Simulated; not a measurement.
# What HF and r²SCAN cost for Ge2ClF3

Ge2ClF3 has 6 atoms, and is taken here as neutral and with spin multiplicity 1. A run at the r²SCAN-D4/def2-SVP level (124 basis functions) took 1.1 s, on 2 threads of an Intel Xeon 6975P-C (Granite Rapids). Every run below took under ten seconds.

Neighbour distances: Ge–Cl 2.12 Å, Ge–F 1.81 to 2.04 Å. No bond of normal length joins GeClF and GeF2, which come within 2.39 Å. Single points, run with an electronic-structure code. Each one ran with 2 threads of an Intel Xeon 6975P-C (Granite Rapids).
- r²SCAN-D4 (def2-SVP, 124 functions; no search from other starts): 1.1 s; energy −4912.82907 hartree, HOMO–LUMO gap 4.22 eV
- HF (STO-3G, 60 functions): 0.32 s; energy −4852.20073 hartree

No ratio is drawn from the two times, since the runs differ in settings.

The r²SCAN-D4/def2-SVP run was launched with `dft run input.yaml --threads 2 --pin off --max-ram 4350MiB --events-out events.jsonl --progress --plain --runs-dir runs`.

Times are wall-clock times, each measured once on a shared host, where other jobs can slow it. The program was a development build of December 2026, and later builds may differ in speed. Unless noted, its times include a search for a lower state from other starts. The results hold for the settings shown, and need not be converged.
